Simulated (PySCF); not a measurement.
# How long does PBE0 take for TaH4SO4?

TaH4SO4 has 10 atoms, and is taken here with a charge of −1 and with spin multiplicity 1. A run at the PBE0 level (126 basis functions) took 8.1 s in PySCF, on 2 threads of an Arm Neoverse V1, building on an earlier run.

Neighbour distances: Ta–S 2.31 Å, Ta–O 1.96 to 2.00 Å, Ta–H 2.45 to 2.46 Å, O–H 0.97 Å. Single points with forces, run with PySCF 2.14.0. Settings: Ta def2-SVP with ECP60, S def2-SVP, O def2-SVP, H def2-SVP (126 functions); density fitting; started from an earlier run. Hardware for each run: 2 threads of an Arm Neoverse V1.
- BP86: 9.1 s; energy −758.62833 hartree, HOMO–LUMO gap 3.59 eV
- CAM-B3LYP: 11 s; energy −758.32947 hartree, HOMO–LUMO gap 7.80 eV
- PBE0: 8.1 s; energy −757.99566 hartree, HOMO–LUMO gap 5.52 eV
- TPSSh: 13 s; energy −758.47477 hartree, HOMO–LUMO gap 4.50 eV

No ratio to BP86 is drawn for CAM-B3LYP, PBE0 or TPSSh, because of a start from an earlier run.

The PBE0 run was launched with `OMP_NUM_THREADS=2 python run.py`.

Each time is the wall time of a single run on a shared host, where other jobs can slow it. Results belong to these settings; their convergence is not shown here.
